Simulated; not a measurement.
# What PBE0 and CCSD(T) cost for AlSnSiH5ClF

AlSnSiH5ClF has 10 atoms, and is taken here as neutral and with spin multiplicity 1. A run at the CCSD(T)/def2-SVP level (119 basis functions) took 13 s, on 2 threads of an Intel Xeon 6975P-C (Granite Rapids). Every run below took under a minute.

Neighbour distances include: Sn–Cl 2.71 Å, Sn–Si 2.69 Å, Al–Sn 3.14 Å, Al–Cl 2.27 Å. Single points, run with an electronic-structure code. Settings: core potential. Each one ran with 2 threads of an Intel Xeon 6975P-C (Granite Rapids).
- PBE0 (def2-SVPD, 170 functions; also forces): 5.4 s; energy −1308.55732 hartree, HOMO–LUMO gap 4.25 eV, dipole 3.58 D
- MP2 (def2-TZVPP, 277 functions; 20 frozen orbitals): 8.1 s; energy −1307.25059 hartree, correlation energy −0.97553 hartree
- CCSD(T) (def2-SVP, 119 functions; 20 frozen orbitals): 13 s; energy −1306.46384 hartree, correlation energy −0.66817 hartree

No ratio to PBE0/def2-SVPD is drawn for MP2/def2-TZVPP or CCSD(T)/def2-SVP, since the runs differ in settings.

The CCSD(T)/def2-SVP run was launched with `dft run input.yaml --threads 2 --pin off --max-ram 4350MiB --events-out events.jsonl --progress --plain --runs-dir runs`.

Each time is the wall time of a single run on a host shared with other jobs, which makes it rough. The times of the program are those of a development build of December 2026. Unless noted, its times include a search for a lower state from other starts. The results hold for the settings shown, and need not be converged.
